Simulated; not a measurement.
# Timings for C5H2N2O2: r²SCAN, CCSD(T) and more

C5H2N2O2 (SMILES N#Cc1coc(C=O)n1) has 11 atoms, and is taken here as neutral and with spin multiplicity 1. A run at the CCSD(T)/def2-SVP level (136 basis functions) took 1.9 min, on 2 threads of an Intel Xeon at 2.5 GHz (Skylake/Cascade Lake). Every run below took under five minutes.

Neighbour distances: C–O 1.22 to 1.37 Å, C–N 1.17 to 1.38 Å, C–C 1.39 to 1.48 Å, C–H 1.09 to 1.13 Å. Single points, run with an electronic-structure code. Each run used 2 threads of an Intel Xeon at 2.5 GHz (Skylake/Cascade Lake).

| Method | Basis | Energy (hartree) | Correlation energy (hartree) | Wall time | Notes |
| --- | --- | --- | --- | --- | --- |
| MP2 | def2-TZVPP (307 functions) | −450.84818 | −1.60452 | 45 s | 9 frozen orbitals |
| CCSD(T) | def2-SVP (136 functions) | −450.10503 | −1.38476 | 1.9 min | 9 frozen orbitals |

No ratio is drawn from the two times, since the runs differ in settings.

Another geometry was used too. Neighbour distances: C–O 1.20 to 1.36 Å, C–N 1.14 to 1.36 Å, C–C 1.38 to 1.47 Å, C–H 1.07 to 1.11 Å. Single point, run with an electronic-structure code. Settings: def2-SVP (136 functions); no search from other starts. r²SCAN-D4 took 5.7 s on 2 threads of an Intel Xeon at 2.5 GHz (Skylake/Cascade Lake). Result: energy −451.04970 hartree, HOMO–LUMO gap 3.35 eV.

The CCSD(T)/def2-SVP run was launched with `dft run input.yaml --threads 2 --pin off --max-ram 5220MiB --events-out events.jsonl --progress --plain --runs-dir runs`.

Each time is the wall time of a single run on a shared host, where other jobs can slow it. The times of the program are those of a development build of December 2026. Unless noted, its times include a search for a lower state from other starts. The results hold for the settings shown, and need not be converged.
